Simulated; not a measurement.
# C8H16 at 11 levels of theory: results, times and hardware

C8H16 (SMILES C=C(C)C(CC)CC) has 24 atoms, and is taken here as neutral and with spin multiplicity 1. A run at the CCSD(T)/def2-TZVPP level (472 basis functions) needed 70 s, on one NVIDIA H100 GPU and 4 threads of an AMD EPYC 7R13 (Zen 3). Every run below took under five minutes.

Neighbour distances: C–C 1.33 to 1.53 Å, C–H 1.08 to 1.10 Å. Single points, computed with an electronic-structure code. Hardware for each run: one NVIDIA H100 GPU and 4 threads of an AMD EPYC 7R13 (Zen 3).

| Method | Basis | Energy (hartree) | Correlation energy (hartree) | HOMO–LUMO gap (eV) | Dipole (D) | Wall time | Notes |
| --- | --- | --- | --- | --- | --- | --- | --- |
| LDA | def2-TZVPP (472 functions) | −311.59623 | – | 5.36 | – | 4.0 s |  |
| revPBE-D4 | def2-TZVPP (472 functions) | −314.55034 | – | 5.44 | – | 2.9 s |  |
| B97M-V | def2-TZVPP (472 functions) | −314.60656 | – | 5.92 | – | 7.0 s |  |
| r²SCAN-D4 | def2-TZVPP (472 functions) | −314.39464 | – | 5.84 | 0.57 | 6.5 s | also forces |
| HSE06-D4 | def2-TZVPP (472 functions) | −314.19231 | – | 6.76 | – | 8.5 s |  |
| LC-ωPBE | def2-TZVPP (472 functions) | −314.39311 | – | 12.54 | – | 4.8 s |  |
| PBE0-D4 | def2-TZVPP (472 functions) | −314.21399 | – | 7.54 | – | 5.5 s |  |
| PBE-QIDH | def2-TZVPP (472 functions) | −314.15797 | – | – | – | 6.0 s | 8 frozen orbitals |
| MP2 | def2-QZVPP (936 functions) | −313.85070 | −1.47533 | – | – | 22 s | 8 frozen orbitals |
| RPA@PBE | def2-TZVPP (472 functions) | −314.61754 | −2.33058 | – | – | 17 s | 8 frozen orbitals |
| CCSD(T) | def2-TZVPP (472 functions) | −313.89298 | −1.53210 | – | – | 70 s | 8 frozen orbitals |

No ratio to LDA/def2-TZVPP is drawn for the higher levels, because of different settings or a GPU on a shared host.

The CCSD(T)/def2-TZVPP run was launched with `dft run in.yaml --threads 4 --pin off --events-out ev --progress --plain --max-ram 66560MiB --backend cuda --devices 0, --max-vram 37GiB`.

Each time is the wall time of a single run on a host shared with other jobs, which makes it rough. Other jobs may have used the GPU too. The program was a development build of December 2026, and later builds may differ in speed. Unless noted, its times include a search for a lower state from other starts. Results belong to these settings; their convergence is not shown here.
